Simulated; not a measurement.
Pt2H: results and run times by method

Pt2H has 3 atoms, and is taken here with a charge of −1 and with spin multiplicity 3, which need not be its ground state. A run at the CCSD(T)/def2-TZVPPD level (135 basis functions) took 76 s, on 4 threads of an Arm Neoverse V2, building on an earlier run. Every run below took under five minutes.

Neighbour distances: Pt–Pt 2.43 Å, Pt–H 1.59 Å. Single points, run with an electronic-structure code. Settings: unrestricted; core potential; started from an earlier run. Each run used 4 threads of an Arm Neoverse V2.

Method        Basis                        Energy (hartree)  Correlation energy (hartree)  Wall time  Notes
LDA           def2-TZVPD (95 functions)    −238.99217        –                             0.90 s     no search from other starts
PBE-D4        def2-TZVPD (95 functions)    −239.43071        –                             1.9 s      no search from other starts
r²SCAN-D4     def2-TZVPD (95 functions)    −239.43520        –                             3.9 s      no search from other starts
HF            def2-TZVPD (95 functions)    −237.41594        –                             1.1 s      no search from other starts
CAM-B3LYP-D4  def2-TZVPD (95 functions)    −239.20515        –                             5.5 s      no search from other starts
PBE0-D4       def2-TZVPD (95 functions)    −239.29885        –                             7.5 s
r²SCAN0-D4    def2-TZVPD (95 functions)    −239.28806        –                             9.5 s      no search from other starts
MP2           def2-TZVPD (95 functions)    −238.30862        −0.89268                      1.2 s      no frozen orbitals; no search from other starts
RPA@PBE       def2-TZVPD (95 functions)    −238.55626        −1.22419                      2.6 s      no frozen orbitals; no search from other starts
CCSD(T)       def2-TZVPPD (135 functions)  −238.63829        −1.21632                      76 s       no frozen orbitals; no search from other starts

No ratio to PBE-D4/def2-TZVPD is drawn for the higher levels, because of different settings or a start from an earlier run. The highest filled level lies above zero in at least one run, where the extra charge is then held only by the finite basis. ⟨S²⟩ of the unrestricted determinant reaches 2.17, against 2.00 for a pure spin state. The T1 diagnostic reaches 0.048, so coupled cluster is less dependable here than usual.

The CCSD(T)/def2-TZVPPD run was launched with:
    dft run in.yaml --threads 4 --pin off --events-out ev --progress --plain --max-ram 3916MiB

Times are wall-clock times, each measured once on a shared host, where other jobs can slow it. The program was a development build of December 2026, and later builds may differ in speed. Unless noted, its times include a search for a lower state from other starts. Results belong to these settings; their convergence is not shown here.
